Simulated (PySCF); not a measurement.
# The cost of calculations on C6H9S

C6H9S (SMILES CC#CC([S-])CC) has 16 atoms, and is taken here with a charge of −1 and with spin multiplicity 1. An NMR calculation at the PBE0/pcSseg-1 level (171 basis functions) finished in 23 s in PySCF, on 1 thread of an Arm Neoverse V1. Every run below took under a minute.

Neighbour distances: C–S 1.83 Å, C–C 1.20 to 1.53 Å, C–H 1.09 to 1.10 Å. NMR calculations, computed with PySCF 2.14.0 (with in-house routines). Settings: density fitting. Hardware for each run: 1 thread of an Arm Neoverse V1.

| Method | Basis | Mean C shielding (ppm) | Mean H shielding (ppm) | HOMO–LUMO gap (eV) | Wall time | Notes |
| --- | --- | --- | --- | --- | --- | --- |
| HCTH407 | pcseg-1 (147 functions) | 145.0 | 30.07 | 2.46 | 24 s |  |
| PBE0 | pcSseg-1 (171 functions) | 139.7 | 30.10 | 4.39 | 23 s | also field gradients and a triplet excitation |
| ωB97X | 6-31++G** (184 functions) | 157.1 | 30.39 | 6.19 | 29 s |  |

No ratio to HCTH407/pcseg-1 is drawn for PBE0/pcSseg-1 or ωB97X/6-31++G**, since the runs differ in settings.

Times are wall-clock times, each measured once on a host shared with other jobs, which makes it rough. Results belong to these settings; their convergence is not shown here.
